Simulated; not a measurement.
# CaTiO3: results and run times by method

The system is a crystal of composition CaTiO3. A run at the HSE06 level (20 atoms, 4×2×4 k mesh) needed 2.5 min, on one NVIDIA H100 GPU and 2 threads of an AMD EPYC 7R13 (Zen 3). Every run below took under five minutes.

Cell: 20 atoms, space group Pnma, edges of 5.451, 7.624 and 5.361 Å, angles of 90°, 11.14 Å³ per atom. Single points with forces, stress and bands on a path, run with an electronic-structure code. Settings: no spin polarisation. Hardware for each run: one NVIDIA H100 GPU and 2 threads of an AMD EPYC 7R13 (Zen 3).
- PBE (plane waves to 420 eV with PAW; 6×4×6 mesh): 12 s; gap 2.44 eV, pressure 4.4 GPa, largest force 0.068 eV/Å
- r²SCAN (plane waves to 500 eV with PAW; 6×4×6 mesh; also fields on a grid): 11 s; gap 2.83 eV, pressure 0.0 GPa, largest force 0.004 eV/Å
- HSE06 (plane waves to 420 eV with PAW; 4×2×4 mesh): 2.5 min; gap 3.92 eV, pressure −1.5 GPa, largest force 0.087 eV/Å
- PBE0 (plane waves to 420 eV with PAW; 4×2×4 mesh): 1.7 min; gap 4.65 eV, pressure −1.6 GPa, largest force 0.087 eV/Å

No ratio to PBE is drawn for r²SCAN, HSE06 or PBE0, since the runs differ in settings.

Starting cell: 20 atoms, space group Pnma, edges of 5.497, 7.680 and 5.398 Å, angles of 90°, 11.39 Å³ per atom. Relaxation of cell and atoms, computed with an electronic-structure code. Settings: plane waves to 500 eV with PAW; a 4×4×4 k mesh; no spin polarisation. r²SCAN took 28 s on one NVIDIA H100 GPU and 2 threads of an AMD EPYC 7R13 (Zen 3). Result: relaxed volume 11.14 Å³/atom, gap 2.83 eV.

Times are wall-clock times, each measured once on a host shared with other jobs, which makes it rough. Other jobs may have used the GPU too. The program was a development build of December 2026, and later builds may differ in speed. Gaps are read on the k mesh, which can miss the band edges. The results hold for the settings shown, and need not be converged.
